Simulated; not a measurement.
# What r²SCAN and CCSD(T) cost for C5H6ClNO2

C5H6ClNO2 (SMILES C=C(Cl)C(=NC)C(=O)O) has 15 atoms, and is taken here as neutral and with spin multiplicity 1. A run at the CCSD(T)/def2-SVP level (160 basis functions) finished in 74 s, on 4 threads of an Arm Neoverse V1.

Neighbour distances include: C–Cl 1.75 Å, C–O 1.21 to 1.34 Å, C–N 1.27 to 1.44 Å, C–C 1.34 to 1.51 Å. Single points, computed with an electronic-structure code. Each run used 4 threads of an Arm Neoverse V1.
- MP2 (def2-TZVPP, 374 functions; 13 frozen orbitals): 16 s; energy −858.29112 hartree, correlation energy −1.65361 hartree
- CCSD(T) (def2-SVP, 160 functions; 13 frozen orbitals): 74 s; energy −857.44511 hartree, correlation energy −1.42717 hartree

No ratio is drawn from the two times, since the runs differ in settings.

Another geometry was used too. Neighbour distances include: C–Cl 1.74 Å, C–O 1.20 to 1.34 Å, C–N 1.26 to 1.42 Å, C–C 1.32 to 1.51 Å. Single point, run with an electronic-structure code. Settings: def2-SVP (160 functions); no search from other starts. r²SCAN-D4 took 2.5 s on 4 threads of an Arm Neoverse V1. Result: energy −858.81952 hartree.

The CCSD(T)/def2-SVP run was launched with `dft run input.yaml --threads 4 --pin off --max-ram 7830MiB --events-out events.jsonl --progress --plain --runs-dir runs`.

Times are wall-clock times, each measured once on a host shared with other jobs, which makes it rough. The times of the program are those of a development build of December 2026. Unless noted, its times include a search for a lower state from other starts. The results hold for the settings shown, and need not be converged.
